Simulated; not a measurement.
# How long does PBE0 take for CuBO2?

CuBO2 has 4 atoms, and is taken here as neutral and with spin multiplicity 1. A run at the PBE0-D4/def2-SVPD level (100 basis functions) needed 0.61 s, on 4 threads of an Intel Xeon Platinum 8488C (Sapphire Rapids). Every run below took under ten seconds.

Neighbour distances: Cu–O 1.81 Å, B–O 1.23 to 1.30 Å. Single points, computed with an electronic-structure code. Hardware for each run: 4 threads of an Intel Xeon Platinum 8488C (Sapphire Rapids).

| Method | Basis | Energy (hartree) | Wall time | Notes |
| --- | --- | --- | --- | --- |
| LDA | def2-TZVPPD | −1811.89710 | 0.63 s |  |
| PBE-D4 | def2-TZVPPD | −1815.56103 | 0.88 s |  |
| r²SCAN-D4 | def2-TZVPPD | −1815.88874 | 1.5 s |  |
| B3LYP-D4 | def2-TZVPPD | −1816.05327 | 1.4 s |  |
| PBE0-D4 | def2-SVPD (100 functions) | −1815.12482 | 0.61 s |  |
| ωB97M-V | def2-TZVPPD | −1815.86467 | 3.6 s |  |
| B2PLYP | def2-TZVPPD | −1815.60898 | 2.5 s | 12 frozen orbitals |

On like hardware and at like settings, ωB97M-V/def2-TZVPPD took about 2.4 times as long as r²SCAN-D4/def2-TZVPPD, and B2PLYP/def2-TZVPPD about 1.6 times. No ratio to r²SCAN-D4/def2-TZVPPD is drawn for PBE0-D4/def2-SVPD, since the runs differ in settings.

The PBE0-D4/def2-SVPD run was launched with `dft run input.yaml --threads 4 --pin off --max-ram 10240MiB --backend cpu --events-out ev --progress --plain --runs-dir out`.

Each time is the wall time of a single run on a shared host, where other jobs can slow it. The times of the program are those of a development build of December 2026. Unless noted, its times include a search for a lower state from other starts. The results hold for the settings shown, and need not be converged.
